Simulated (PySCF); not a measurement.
# The cost of calculations on AsP3SeO2

AsP3SeO2 has 7 atoms, and is taken here as neutral and with spin multiplicity 1. An NMR calculation at the PBE0/pcSseg-1 level (188 basis functions) took 39 s in PySCF, on 1 thread of an Arm Neoverse V1. Every run below took under a minute.

Neighbour distances include: As–Se 2.39 Å, P–Se 2.24 Å, As–O 1.81 Å, P–P 2.26 to 2.29 Å. NMR calculations, computed with PySCF 2.14.0 (with in-house routines). Settings: pcSseg-1 (188 functions); density fitting. Each one ran with 1 thread of an Arm Neoverse V1.

| Method | HOMO–LUMO gap (eV) | Wall time | Notes |
| --- | --- | --- | --- |
| PBE0 | 5.03 | 39 s | also field gradients and fields on a grid |
| ωB97X-D | 8.44 | 44 s |  |

No cost ratio is given, since the runs differ in settings.

Each time is the wall time of a single run on a shared host, where other jobs can slow it. The results hold for the settings shown, and need not be converged.
